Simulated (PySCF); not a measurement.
# The cost of calculations on C3H7F2NOSi

C3H7F2NOSi (SMILES O=C(CC(F)F)N[SiH3]) has 15 atoms, and is taken here as neutral and with spin multiplicity 1. A TDDFT calculation at the B3LYP/def2-SVPD level (229 basis functions) took 1.7 min in PySCF, on 1 thread of an Intel Xeon at 2.5 GHz. Every run below took under five minutes.

Neighbour distances include: Si–N 1.78 Å, C–F 1.35 Å, C–O 1.22 Å, C–N 1.36 Å. TDDFT calculation with polarisability, computed with PySCF 2.14.0 (with in-house routines). Settings: def2-SVPD (229 functions); density fitting; continuum solvent, dimethylsulfoxide. B3LYP (6 singlets) took 1.7 min on 1 thread of an Intel Xeon at 2.5 GHz. Result: lowest singlet excitation 5.76 eV, HOMO–LUMO gap 7.49 eV.

The geometry is the same as above. NMR calculation, run with PySCF 2.14.0 (with in-house routines). Settings: pcSseg-1 (178 functions); density fitting; continuum solvent, dimethylsulfoxide. PBE0 took 60 s on 1 thread of an Intel Xeon at 2.5 GHz. Result: mean C shielding 70.5 ppm, mean H shielding 26.85 ppm, HOMO–LUMO gap 8.10 eV.

Each time is the wall time of a single run on a host shared with other jobs, which makes it rough. Results belong to these settings; their convergence is not shown here.
